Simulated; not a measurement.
# Ta2Te6 at 6 levels of theory: results, times and hardware

Ta2Te6 has 8 atoms, and is taken here as neutral and with spin multiplicity 5, which need not be its ground state. A run at the MP2/def2-SVP level (220 basis functions) needed 2.9 min, on 4 threads of an Arm Neoverse V1, building on an earlier run. Every run below took under five minutes.

Neighbour distances: Ta–Ta 2.97 Å, Ta–Te 2.55 to 2.94 Å. Single points, run with an electronic-structure code. Settings: def2-SVP (220 functions); unrestricted; no search from other starts; core potential; started from an earlier run. Each run used 4 threads of an Arm Neoverse V1.
- PBE-D4: 22 s; energy −1722.50430 hartree
- r²SCAN-D4: 57 s; energy −1723.13564 hartree
- PBE0-D4: 43 s; energy −1722.49245 hartree
- r²SCAN0-D4: 82 s; energy −1722.84698 hartree
- r²SCANh-D4: 66 s; energy −1723.01905 hartree
- MP2 (24 frozen orbitals): 2.9 min; energy −1716.30678 hartree, correlation energy −1.33826 hartree

No ratio to PBE-D4 is drawn for the higher levels, because of a start from an earlier run. ⟨S²⟩ of the unrestricted determinant reaches 6.91, against 6.00 for a pure spin state.

The MP2 run was launched with `dft run in.yaml --threads 4 --pin off --events-out ev --progress --plain --max-ram 6963MiB`.

Each time is the wall time of a single run on a host shared with other jobs, which makes it rough. The program was a development build of December 2026, and later builds may differ in speed. Results belong to these settings; their convergence is not shown here.
